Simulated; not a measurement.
# How long does CCSD(T) take for CH5Si2?

CH5Si2 has 8 atoms, and is taken here with a charge of +1 and with spin multiplicity 1. A run at the CCSD(T)/def2-TZVPP level (185 basis functions) took 26 s, on 2 threads of an Arm Neoverse V1. Every run below took under a minute.

Neighbour distances: Si–Si 2.27 Å, Si–C 1.82 to 1.92 Å, Si–H 1.47 to 1.49 Å, C–H 1.09 to 1.10 Å. Single points, run with an electronic-structure code. Settings: def2-TZVPP (185 functions). Each one ran with 2 threads of an Arm Neoverse V1.

| Method | Energy (hartree) | Correlation energy (hartree) | HOMO–LUMO gap (eV) | Wall time | Notes |
| --- | --- | --- | --- | --- | --- |
| PBE-D4 | −619.41625 | – | – | 2.0 s |  |
| r²SCAN-D4 | −619.68740 | – | – | 4.0 s |  |
| B3LYP-D4 | −619.82023 | – | – | 2.5 s |  |
| PBE0-D4 | −619.47680 | – | 4.17 | 2.6 s |  |
| ωB97M-V | −619.69661 | – | – | 8.5 s |  |
| CCSD(T) | −618.77904 | −0.44259 | – | 26 s | 11 frozen orbitals |

On like hardware and at like settings, r²SCAN-D4 took about 2.0 times as long as PBE-D4, ωB97M-V about 4.3 times and CCSD(T) about 13 times.

The CCSD(T) run was launched with `dft run in.yaml --threads 2 --pin off --events-out ev --progress --plain --max-ram 4352MiB`.

Times are wall-clock times, each measured once on a host shared with other jobs, which makes it rough. The program was a development build of December 2026, and later builds may differ in speed. Unless noted, its times include a search for a lower state from other starts. Results belong to these settings; their convergence is not shown here.
